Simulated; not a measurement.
What PBEsol and HSE06 cost for Sc3Ga5N8

The system is a periodic cell of composition Sc3Ga5N8. A run at the HSE06 level (96 atoms, 1×1×1 k mesh) finished in 46 s, on one NVIDIA GB300 GPU and 8 threads of an Arm Neoverse V2.

Cell: 96 atoms, space group P1, edges of 9.903, 11.497 and 10.427 Å, angles of 90°, 12.37 Å³ per atom. Single point with forces, populations and analysis of states, run with an electronic-structure code. Settings: plane waves to 420 eV with PAW; a 1×1×1 k mesh; no spin polarisation. HSE06 took 46 s on one NVIDIA GB300 GPU and 8 threads of an Arm Neoverse V2. Result: gap 3.90 eV, largest force 0.309 eV/Å.

Starting cell: 96 atoms, space group P1, edges of 10.128, 11.695 and 9.815 Å, angles of 90°, 12.11 Å³ per atom. Relaxation of the atoms and part of the cell, computed with an electronic-structure code. Further output: populations. Settings: plane waves to 420 eV with PAW; a 1×1×1 shifted k mesh; no spin polarisation. PBEsol took 14 s on one NVIDIA GB300 GPU and 8 threads of an Arm Neoverse V2. Result: relaxed volume 12.37 Å³/atom, gap 3.53 eV.

Times are wall-clock times, each measured once on a host shared with other jobs, which makes it rough. Other jobs may have used the GPU too. The program was a development build of December 2026, and later builds may differ in speed. Gaps are read on the k mesh, which can miss the band edges. The results hold for the settings shown, and need not be converged.
